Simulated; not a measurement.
# What PBE and RPA@PBE cost for COTi

COTi has 3 atoms, and is taken here as neutral and with spin multiplicity 3, which need not be its ground state. A run at the RPA@PBE/def2-TZVPP level (126 basis functions) finished in 65 s, on one NVIDIA H100 GPU and 2 threads of an AMD EPYC 7R13 (Zen 3). Every run below took under five minutes.

Neighbour distances: Ti–C 2.02 Å, C–O 1.15 Å. Single points, run with an electronic-structure code.

| Method | Basis | Energy (hartree) | Correlation energy (hartree) | Dipole (D) | Wall time | Hardware | Notes |
| --- | --- | --- | --- | --- | --- | --- | --- |
| PBE | def2-TZVPP (126 functions) | −962.39365 | – | – | 21 s | 1 × NVIDIA H100 + 2 threads, AMD EPYC 7R13 (Zen 3) | unrestricted |
| r²SCAN | def2-TZVPP (126 functions) | −962.64650 | – | 3.07 | 43 s | 1 × NVIDIA H100 + 2 threads, AMD EPYC 7R13 (Zen 3) | unrestricted; also forces |
| HF | def2-TZVPP (126 functions) | −961.15614 | – | – | 1.7 min | 1 thread, AMD EPYC 7R13 (Zen 3) | unrestricted |
| B3LYP | def2-TZVPP (126 functions) | −962.75227 | – | – | 33 s | 1 × NVIDIA H100 + 2 threads, AMD EPYC 7R13 (Zen 3) | unrestricted |
| HSE06 | def2-TZVPP (126 functions) | −962.39112 | – | – | 70 s | 1 × NVIDIA H100 + 2 threads, AMD EPYC 7R13 (Zen 3) | unrestricted |
| PBE0 | def2-TZVPP (126 functions) | −962.40410 | – | 1.34 | 27 s | 1 × NVIDIA H100 + 2 threads, AMD EPYC 7R13 (Zen 3) | unrestricted; also forces |
| B2PLYP | def2-TZVPP (126 functions) | −962.40221 | – | – | 31 s | 1 × NVIDIA H100 + 2 threads, AMD EPYC 7R13 (Zen 3) | 11 frozen orbitals; unrestricted |
| MP2 | 6-31G (47 functions) | −961.20357 | −0.26053 | – | 11 s | 1 thread, Arm Neoverse V2 | 11 frozen orbitals; restricted open-shell; also forces |
| RPA@PBE | def2-TZVPP (126 functions) | −961.81331 | −0.76388 | – | 65 s | 1 × NVIDIA H100 + 2 threads, AMD EPYC 7R13 (Zen 3) | 11 frozen orbitals; unrestricted |

No ratio to PBE/def2-TZVPP is drawn for the higher levels, because of different hardware or settings or searches for a lower state. ⟨S²⟩ of the unrestricted determinant reaches 3.01, against 2.00 for a pure spin state.

The RPA@PBE/def2-TZVPP run was launched with `dft run in.yaml --threads 2 --pin off --events-out ev --progress --plain --max-ram 16896MiB --backend cuda --devices 0, --max-vram 18GiB`.

Times are wall-clock times, each measured once on a host shared with other jobs, which makes it rough. Other jobs may have used the GPU too. The times of the program are those of a development build of December 2026. Unless noted, its times include a search for a lower state from other starts. Results belong to these settings; their convergence is not shown here.
